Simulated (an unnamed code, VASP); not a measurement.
# LiHF2: results and run times by method

The system is a crystal of composition LiHF2. A relaxation of cell and atoms at the r²SCAN+rVV10 level (8 atoms, 8×8×8 k mesh) took 46 min in VASP, with 1 MPI rank on an AMD EPYC (Zen 5).

Starting cell: 8 atoms, space group I4/mcm, edges of 4.103 Å, angles of 105.9°, 105.9° and 116.9°, 6.56 Å³ per atom. Relaxation of cell and atoms, computed with VASP 6.6.1. Settings: plane waves to 830 eV with PAW (F, H, Li_sv); an 8×8×8 k mesh; no spin polarisation. r²SCAN+rVV10 took 46 min with 1 MPI rank on an AMD EPYC (Zen 5). Result: relaxed volume 6.40 Å³/atom, gap 7.30 eV.

The time of r²SCAN+rVV10 includes a first relaxation with PBE, which took 5.5 min.

Starting cell: 8 atoms, space group I4/mcm, edges of 4.422 Å, angles of 104.8°, 104.8° and 119.2°, 8.14 Å³ per atom. Relaxation of cell and atoms, computed with the unnamed code. Further output: fields on a grid. Settings: plane waves to 420 eV with PAW; a 6×6×6 k mesh; no spin polarisation; PBEsol. Result: relaxed volume 6.56 Å³/atom, gap 6.28 eV.

Each step of the r²SCAN+rVV10 run was launched with `mpirun -np 1 vasp_std > vasp.out`.

Times are wall-clock times, each measured once on a host shared with other jobs, which makes it rough. Gaps are read on the k mesh, which can miss the band edges. The results hold for the settings shown, and need not be converged.
